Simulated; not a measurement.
C2H7BO: results and run times by method

C2H7BO has 11 atoms, and is taken here as neutral and with spin multiplicity 3, which need not be its ground state. A run at the PBE0-D4/def2-TZVP level (166 basis functions) took 2.2 s, on 4 threads of an Arm Neoverse V2. Every run below took under ten seconds.

Neighbour distances: B–O 1.36 Å, B–C 1.57 to 1.58 Å, O–H 0.96 Å, C–H 1.10 Å. Single points, run with an electronic-structure code. Settings: def2-TZVP (166 functions); unrestricted; no search from other starts. Each one ran with 4 threads of an Arm Neoverse V2.

Method     Energy (hartree)  Wall time  Notes
PBE-D4     −180.17320        1.9 s      started from an earlier run
r²SCAN-D4  −180.29937        3.5 s      started from an earlier run
PBE0-D4    −180.18358        2.2 s

No ratio to PBE-D4 is drawn for r²SCAN-D4 or PBE0-D4, because of different settings or a start from an earlier run.

The PBE0-D4 run was launched with:
    dft run in.yaml --threads 4 --pin off --events-out ev --progress --plain --max-ram 3916MiB

Each time is the wall time of a single run on a shared host, where other jobs can slow it. The program was a development build of December 2026, and later builds may differ in speed. Results belong to these settings; their convergence is not shown here.
